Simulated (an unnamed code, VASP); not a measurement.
What PBE and r²SCAN cost for CoF

The system is a crystal of composition CoF. A relaxation of cell and atoms at the r²SCAN+U level (2 atoms, 8×8×8 k mesh) finished in 2.0 min in VASP, with 1 MPI rank on an Intel Xeon Platinum 8488C (Sapphire Rapids).

Starting cell: 2 atoms, space group Fm-3m, edges of 3.228 Å, angles of 60°, 11.89 Å³ per atom. Relaxation of cell and atoms, computed with the unnamed code. Further output: populations. Settings: plane waves to 420 eV with PAW; a 20×20×20 k mesh; spin-polarised; PBE. Result: relaxed volume 11.94 Å³/atom, no gap, net moment 2.22 μB.

Starting cell: 2 atoms, space group Fm-3m, edges of 2.917 Å, angles of 60°, 8.77 Å³ per atom. Relaxation of cell and atoms, run with VASP 6.6.1. Further output: populations. Settings: plane waves to 660 eV with PAW (Co, F); an 8×8×8 k mesh; spin-polarised. r²SCAN+U (U = 3.32 eV on Co) took 2.0 min with 1 MPI rank on an Intel Xeon Platinum 8488C (Sapphire Rapids). Result: relaxed volume 11.10 Å³/atom, no gap, net moment 2.06 μB.

The time of r²SCAN+U includes a first relaxation with PBE, which took 30 s.

Each step of the r²SCAN+U run was launched with:
    mpirun -np 1 vasp_std > vasp.out

Times are wall-clock times, each measured once on a host shared with other jobs, which makes it rough. The unnamed code was a development build of December 2026. The results hold for the settings shown, and need not be converged.
